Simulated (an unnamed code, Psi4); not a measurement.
# CH3FSZn at 13 levels of theory: results, times and hardware

CH3FSZn (SMILES C[S][Zn][F]) has 7 atoms, and is taken here as neutral and with spin multiplicity 1. A run at the CCSD(T)/def2-TZVPP level (210 basis functions) took 69 s in the unnamed code, on 4 threads of an Arm Neoverse V2.

Neighbour distances: Zn–S 2.14 Å, Zn–F 1.75 Å, C–S 1.82 Å, C–H 1.09 Å. Single points, computed with the unnamed code. Each one ran with 4 threads of an Arm Neoverse V2.

| Method | Basis | Energy (hartree) | Correlation energy (hartree) | HOMO–LUMO gap (eV) | Dipole (D) | Wall time | Notes |
| --- | --- | --- | --- | --- | --- | --- | --- |
| BLYP-D4 | def2-TZVPP (210 functions) | −2317.54340 | – | 3.71 | – | 1.4 s |  |
| revPBE-D4 | def2-TZVPP (210 functions) | −2317.25310 | – | 3.89 | – | 1.5 s |  |
| B97M-V | def2-TZVPP (210 functions) | −2316.98258 | – | 4.23 | – | 6.5 s |  |
| r²SCAN-D4 | def2-TZVPP (210 functions) | −2317.37223 | – | 4.37 | 2.58 | 3.3 s | also forces |
| BHLYP-D4 | def2-TZVPP (210 functions) | −2317.37557 | – | 7.71 | – | 2.3 s |  |
| HSE06-D4 | def2-TZVPP (210 functions) | −2316.93283 | – | 5.15 | – | 2.4 s |  |
| PBE0-D4 | def2-TZVPP (210 functions) | −2316.94839 | – | 5.91 | – | 2.2 s |  |
| B2PLYP | def2-TZVPP (210 functions) | −2316.98085 | – | – | – | 3.7 s | 16 frozen orbitals |
| MP2 | def2-QZVPP (374 functions) | −2315.77694 | −1.19549 | – | – | 11 s | 16 frozen orbitals |
| RPA@PBE | def2-TZVPP (210 functions) | −2316.03675 | −1.59576 | – | – | 3.2 s | 16 frozen orbitals |
| CCSD(T) | def2-TZVPP (210 functions) | −2315.64214 | −1.12252 | – | – | 69 s | 16 frozen orbitals |

At the same numerical settings on the same kind of machine, B2PLYP/def2-TZVPP took about 2.5 times as long as BLYP-D4/def2-TZVPP, RPA@PBE/def2-TZVPP about 2.2 times and CCSD(T)/def2-TZVPP about 48 times. No ratio to BLYP-D4/def2-TZVPP is drawn for r²SCAN-D4/def2-TZVPP or MP2/def2-QZVPP, since the runs differ in settings.

Neighbour distances: Zn–S 2.14 Å, Zn–F 1.75 Å, C–S 1.82 Å, C–H 1.09 Å. Single points, run with Psi4 1.11. Settings: density fitting. Hardware for each run: 2 threads of an Intel Xeon 6975P-C (Granite Rapids).

| Method | Basis | Energy (hartree) | Correlation energy (hartree) | HOMO–LUMO gap (eV) | Dipole (D) | Notes |
| --- | --- | --- | --- | --- | --- | --- |
| PBE-D4 | def2-TZVPP (210 functions) | −2316.89468 | – | 3.84 | 2.53 |  |
| r²SCAN-D4 | def2-TZVPP (210 functions) | −2317.37255 | – | 4.38 | 2.56 |  |
| B3LYP-D4 | def2-TZVPP (210 functions) | −2317.55612 | – | 5.37 | 2.57 |  |
| MP2 | def2-QZVPP (374 functions) | −2316.11215 | −1.53093 | – | – | 12 frozen orbitals; density fitting for correlation |
| CCSD(T) | def2-TZVPP (210 functions) | −2315.93896 | −1.41954 | – | – | 12 frozen orbitals; density fitting for correlation |

No ratio to PBE-D4/def2-TZVPP is drawn for the higher levels, since the runs differ in settings.

The CCSD(T)/def2-TZVPP (unnamed code) run was launched with `dft run in.yaml --threads 4 --pin off --events-out ev --progress --plain --max-ram 10444MiB`.

Times are wall-clock times, each measured once on a host shared with other jobs, which makes it rough. The times of the unnamed code are those of a development build of December 2026. Unless noted, its times include a search for a lower state from other starts. Results belong to these settings; their convergence is not shown here.
